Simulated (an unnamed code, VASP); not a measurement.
# The cost of calculations on BaICl

The system is a slab of composition BaICl. A run at the HSE06 level (3 atoms, 6×6×1 k mesh) took 5.3 min in the unnamed code, on 4 threads of an Arm Neoverse V2.

Cell: 3 atoms, edges of 4.677, 4.677 and 32.220 Å, angles of 90°, 90° and 120°. Single points with forces, stress and bands on a path, computed with the unnamed code. Settings: a 6×6×1 k mesh; no spin polarisation.

| Method | Basis | Gap (eV) | Largest force (eV/Å) | Wall time | Hardware |
| --- | --- | --- | --- | --- | --- |
| PBE | PAW, 420 eV | 3.74 | 0.008 | 8.0 s | 2 threads, Arm Neoverse V2 |
| r²SCAN | PAW, 500 eV | 4.06 | 0.000 | 10 s | 4 threads, Arm Neoverse V2 |
| HSE06 | PAW, 420 eV | 4.67 | 0.068 | 5.3 min | 4 threads, Arm Neoverse V2 |
| PBE0 | PAW, 420 eV | 5.39 | 0.068 | 5.3 min | 4 threads, Arm Neoverse V2 |

No ratio to PBE is drawn for r²SCAN, HSE06 or PBE0, since the runs differ in hardware or settings. The gap is 0.93 eV wider with HSE06 than with PBE.

The cell is the same as above. Single points with forces and stress, run with VASP 6.6.1. Settings: a 6×6×1 k mesh; no spin polarisation.

| Method | Basis | Gap (eV) | Largest force (eV/Å) | Hardware | Notes |
| --- | --- | --- | --- | --- | --- |
| PBE | PAW (Ba_sv, Cl, I), 400 eV | 3.71 | 0.067 | 1 MPI rank, AMD EPYC (Zen 5) | also fields on a grid |
| r²SCAN | PAW (Ba_sv, Cl, I), 440 eV | 4.03 | 0.058 | 1 MPI rank, AMD EPYC (Zen 5) |  |
| HSE06 | PAW (Ba_sv, Cl, I), 400 eV | 4.66 | 0.017 | 1 MPI rank, Intel Xeon |  |

From PBE to HSE06 the gap goes from 3.71 to 4.66 eV.

Another structure of this composition, at the start: 3 atoms, edges of 4.694, 4.694 and 32.220 Å, angles of 90°, 90° and 120°. Relaxations of the atoms and part of the cell, run with the unnamed code. Settings: a 6×6×1 k mesh; no spin polarisation. Hardware for each run: 4 threads of an Arm Neoverse V2.

| Method | Basis | Gap (eV) | Wall time |
| --- | --- | --- | --- |
| PBEsol | PAW, 420 eV | 3.66 | 18 s |
| r²SCAN | PAW, 500 eV | 4.06 | 38 s |

No ratio is drawn from the two times, since the runs differ in settings.

The HSE06 (unnamed code) run was launched with `dft run input.yaml --threads 4 --pin off --max-ram 5529MiB --backend cpu --events-out ev --progress --plain --runs-dir out`.

Times are wall-clock times, each measured once on a host shared with other jobs, which makes it rough. The times of the unnamed code are those of a development build of December 2026. Gaps lie between the cell's highest filled and lowest empty level on the k mesh. The results hold for the settings shown, and need not be converged.
